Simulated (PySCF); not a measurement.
# C2H8F2MgN2O4S2 at 2 levels of theory: results, times and hardware

C2H8F2MgN2O4S2 has 21 atoms, and is taken here as neutral and with spin multiplicity 1. An NMR calculation at the PBE0/pcSseg-1 level (274 basis functions) needed 2.1 min in PySCF, on 1 thread of an Arm Neoverse V2.

Neighbour distances include: Mg–S 2.62 to 2.66 Å, S–F 1.66 to 1.68 Å, S–O 1.41 to 1.43 Å, N–S 1.54 to 1.55 Å. NMR calculations, run with PySCF 2.14.0 (with in-house routines). Settings: density fitting. Each run used 1 thread of an Arm Neoverse V2.
- PBE (pcSseg-0, 142 functions; continuum solvent, cyclohexane): 31 s; mean C shielding 185.3 ppm, mean H shielding 32.27 ppm, HOMO–LUMO gap 1.72 eV
- PBE0 (pcSseg-1, 274 functions; also field gradients and a triplet excitation): 2.1 min; mean C shielding 184.8 ppm, mean H shielding 30.97 ppm, HOMO–LUMO gap 4.86 eV

No ratio is drawn from the two times, since the runs differ in settings.

Each time is the wall time of a single run on a host shared with other jobs, which makes it rough. The results hold for the settings shown, and need not be converged.
